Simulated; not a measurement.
# CH2Br: results and run times by method

CH2Br has 4 atoms, and is taken here with a charge of +1 and with spin multiplicity 1. A run at the CCSD(T)/def2-TZVPP level (107 basis functions) took 4.1 s, on 2 threads of an Arm Neoverse V2. Every run below took under ten seconds.

Neighbour distances: C–Br 1.86 Å, Br–H 1.47 Å, C–H 1.11 Å. Single points, run with an electronic-structure code. Settings: def2-TZVPP (107 functions). Each run used 2 threads of an Arm Neoverse V2.
- PBE-D4: 0.55 s; energy −2612.53704 hartree
- r²SCAN-D4: 1.4 s; energy −2612.92962 hartree
- B3LYP-D4: 0.70 s; energy −2613.00525 hartree
- PBE0-D4: 0.75 s; energy −2612.62300 hartree, HOMO–LUMO gap 4.55 eV
- ωB97M-V: 2.5 s; energy −2612.80549 hartree
- CCSD(T) (10 frozen orbitals): 4.1 s; energy −2611.43906 hartree, correlation energy −0.45567 hartree

On like hardware and at like settings, ωB97M-V took about 1.8 times as long as r²SCAN-D4, and CCSD(T) about 3.0 times. No ratio to r²SCAN-D4 is drawn for B3LYP-D4 or PBE0-D4, because of a very short run.

The CCSD(T) run was launched with `dft run in.yaml --threads 2 --pin off --events-out ev --progress --plain --max-ram 4352MiB`.

Times are wall-clock times, each measured once on a host shared with other jobs, which makes it rough. The times of the program are those of a development build of December 2026. Unless noted, its times include a search for a lower state from other starts. The results hold for the settings shown, and need not be converged.
